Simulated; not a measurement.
# Timings for C23H26F6INO4S2: PBE, PBE0 and more

C23H26F6INO4S2 has 63 atoms, and is taken here with a charge of −1 and with spin multiplicity 2. A run at the PBE0-D4/def2-SVP level (668 basis functions) finished in 32 s, on one NVIDIA H100 GPU and 2 threads of an AMD EPYC 7R13 (Zen 3). Every run below took under a minute.

Neighbour distances include: C–I 2.13 to 2.14 Å, S–O 1.48 Å, N–S 1.63 Å, C–S 1.90 Å. No bond of normal length joins C20H26I and C3F6NO4S2, which come within 2.52 Å. Single points, computed with an electronic-structure code. Settings: def2-SVP (668 functions); unrestricted; no search from other starts; density fitting; core potential. Hardware for each run: one NVIDIA H100 GPU and 2 threads of an AMD EPYC 7R13 (Zen 3).

| Method | Energy (hartree) | Wall time | Notes |
| --- | --- | --- | --- |
| PBE-D4 | −2936.77779 | 21 s | started from an earlier run |
| B97M-V | −2938.55428 | 45 s | started from an earlier run |
| PBE0-D4 | −2936.91478 | 32 s |  |

No ratio to PBE-D4 is drawn for B97M-V or PBE0-D4, because of different settings or a start from an earlier run. The highest filled level lies above zero in at least one run, where the extra charge is then held only by the finite basis.

The PBE0-D4 run was launched with `dft run in.yaml --threads 2 --pin off --events-out ev --progress --plain --max-ram 32768MiB --backend cuda --devices 0, --max-vram 18GiB`.

Times are wall-clock times, each measured once on a host shared with other jobs, which makes it rough. Other jobs may have used the GPU too. The times of the program are those of a development build of December 2026. The results hold for the settings shown, and need not be converged.
